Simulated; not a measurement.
# C2H3GaNO at 3 levels of theory: results, times and hardware

C2H3GaNO has 8 atoms, and is taken here with a charge of −1 and with spin multiplicity 1. A run at the HSE06/pcseg-2 level (205 basis functions) finished in 2.4 s, on 4 threads of an Arm Neoverse V1. Every run below took under ten seconds.

Neighbour distances include: Ga–N 1.87 Å, Ga–C 1.99 Å, C–O 1.17 Å, C–N 1.20 Å. Single points, computed with an electronic-structure code. Each run used 4 threads of an Arm Neoverse V1.

| Method | Basis | Energy (hartree) | Wall time | Notes |
| --- | --- | --- | --- | --- |
| SVWN5 | def2-mTZVPP (137 functions) | −2143.44966 | 1.0 s | scalar-relativistic; also forces |
| HSE06 | pcseg-2 (205 functions) | −2132.52197 | 2.4 s |  |
| ωB97 | cc-pVTZ-DK (205 functions) | −2152.26181 | 5.0 s | density fitting; also forces |

No ratio to SVWN5/def2-mTZVPP is drawn for HSE06/pcseg-2 or ωB97/cc-pVTZ-DK, since the runs differ in settings.

The HSE06/pcseg-2 run was launched with `dft run in.yaml --threads 4 --pin off --events-out ev --progress --plain --max-ram 10444MiB`.

Each time is the wall time of a single run on a shared host, where other jobs can slow it. The times of the program are those of a development build of December 2026. Unless noted, its times include a search for a lower state from other starts. The results hold for the settings shown, and need not be converged.
